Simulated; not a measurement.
# What PBE and RPA@PBE cost for Al9Sb8Cl3

Al9Sb8Cl3 has 20 atoms, and is taken here as neutral and with spin multiplicity 1. A run at the RPA@PBE/def2-SVP level (424 basis functions) took 10 s, on one NVIDIA H100 GPU and 2 threads of an AMD EPYC 7R13 (Zen 3), building on an earlier run. Every run below took under a minute.

Neighbour distances: Sb–Sb 3.16 Å, Al–Sb 2.58 to 2.99 Å, Al–Cl 2.12 to 2.45 Å, Al–Al 2.67 to 2.98 Å. Single points, computed with an electronic-structure code. Settings: no search from other starts; core potential; started from an earlier run. Each run used one NVIDIA H100 GPU and 2 threads of an AMD EPYC 7R13 (Zen 3).

| Method | Basis | Energy (hartree) | Correlation energy (hartree) | HOMO–LUMO gap (eV) | Dipole (D) | Wall time | Notes |
| --- | --- | --- | --- | --- | --- | --- | --- |
| PBE-D4 | def2-TZVP (844 functions) | −5483.85558 | – | 0.82 | – | 7.0 s | density fitting |
| r²SCAN-D4 | def2-SVP (424 functions) | −5484.73698 | – | 0.97 | 3.05 | 9.5 s | density fitting; also forces |
| PBE0-D4 | def2-TZVP (844 functions) | −5484.23023 | – | 1.88 | – | 10 s | density fitting |
| ωB97M-V | def2-SVP (424 functions) | −5483.75805 | – | 4.70 | – | 15 s | density fitting |
| B2PLYP | def2-SVP (424 functions) | −5480.43071 | – | – | – | 9.5 s | 92 frozen orbitals; density fitting |
| MP2 | def2-SVP (424 functions) | −5471.35204 | −1.98596 | – | – | 8.0 s | 92 frozen orbitals |
| RPA@PBE | def2-SVP (424 functions) | −5472.20162 | −3.04471 | – | – | 10 s | 92 frozen orbitals |

No ratio to PBE-D4/def2-TZVP is drawn for the higher levels, because of different settings or a start from an earlier run.

The RPA@PBE/def2-SVP run was launched with `dft run in.yaml --threads 2 --pin off --events-out ev --progress --plain --max-ram 31744MiB --backend cuda --devices 0, --max-vram 18GiB`.

Each time is the wall time of a single run on a host shared with other jobs, which makes it rough. Other jobs may have used the GPU too. The times of the program are those of a development build of December 2026. The results hold for the settings shown, and need not be converged.
